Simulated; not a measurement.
# The cost of calculations on C4H9Cl2Ga

C4H9Cl2Ga has 16 atoms, and is taken here as neutral and with spin multiplicity 3, which need not be its ground state. A run at the PBE0-D4/def2-TZVP level (300 basis functions) took 91 s, on 4 threads of an Intel Xeon at 2.5 GHz. Every run below took under five minutes.

Neighbour distances: Ga–Cl 2.15 Å, Ga–C 1.98 Å, C–C 1.53 Å, C–H 1.10 to 1.11 Å. Single points, run with an electronic-structure code. Settings: def2-TZVP (300 functions); unrestricted; no search from other starts. Hardware for each run: 4 threads of an Intel Xeon at 2.5 GHz.
- PBE-D4 (started from an earlier run): 23 s; energy −3002.25535 hartree
- r²SCAN-D4 (started from an earlier run): 38 s; energy −3002.97004 hartree
- PBE0-D4: 91 s; energy −3002.38817 hartree

No ratio to PBE-D4 is drawn for r²SCAN-D4 or PBE0-D4, because of different settings or a start from an earlier run.

The PBE0-D4 run was launched with `dft run in.yaml --threads 4 --pin off --events-out ev --progress --plain --max-ram 4787MiB`.

Times are wall-clock times, each measured once on a host shared with other jobs, which makes it rough. The times of the program are those of a development build of December 2026. The results hold for the settings shown, and need not be converged.
